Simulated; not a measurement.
# The cost of calculations on CuI2

CuI2 has 3 atoms, and is taken here as neutral and with spin multiplicity 2. A run at the CCSD(T)/def2-SVP level (83 basis functions) took 5.5 s, on 4 threads of an Intel Xeon Platinum 8488C (Sapphire Rapids), building on an earlier run. Every run below took under a minute.

Neighbour distances: Cu–I 2.40 Å. Single points, run with an electronic-structure code. Settings: unrestricted; no search from other starts. Hardware for each run: 4 threads of an Intel Xeon Platinum 8488C (Sapphire Rapids).

| Method | Basis | Energy (hartree) | Correlation energy (hartree) | Wall time | Notes |
| --- | --- | --- | --- | --- | --- |
| BLYP-D4 | def2-TZVP (145 functions) | −2236.03041 | – | 5.5 s | core potential; started from an earlier run |
| PBE-D4 | def2-TZVP (145 functions) | −2235.77056 | – | 5.5 s | core potential; started from an earlier run |
| B97M-V | def2-TZVP (145 functions) | −2235.65721 | – | 27 s | core potential; started from an earlier run |
| r²SCAN-D4 | def2-TZVP (145 functions) | −2236.25320 | – | 12 s | core potential; started from an earlier run |
| HF | STO-3G (72 functions) | −15321.92120 | – | 8.5 s |  |
| B3LYP-D4 | def2-TZVP (145 functions) | −2236.26943 | – | 14 s | core potential; started from an earlier run |
| r²SCANh-D4 | def2-TZVP (145 functions) | −2236.20690 | – | 19 s | core potential; started from an earlier run |
| ωB97X-V | def2-TZVP (145 functions) | −2235.82124 | – | 45 s | core potential; started from an earlier run |
| PBE-QIDH | def2-TZVP (145 functions) | −2235.17983 | – | 15 s | 17 frozen orbitals; core potential; started from an earlier run |
| MP2 | def2-TZVP (145 functions) | −2233.69189 | −1.31457 | 5.5 s | 17 frozen orbitals; core potential; started from an earlier run |
| CCSD(T) | def2-SVP (83 functions) | −2232.60456 | −0.48041 | 5.5 s | 17 frozen orbitals; core potential; started from an earlier run |

No ratio to PBE-D4/def2-TZVP is drawn for the higher levels, because of different settings or a start from an earlier run. ⟨S²⟩ of the unrestricted determinant reaches 1.78, against 0.75 for a pure spin state.

The CCSD(T)/def2-SVP run was launched with `dft run in.yaml --threads 4 --pin off --events-out ev --progress --plain --max-ram 3916MiB`.

Each time is the wall time of a single run on a host shared with other jobs, which makes it rough. The times of the program are those of a development build of December 2026. Results belong to these settings; their convergence is not shown here.
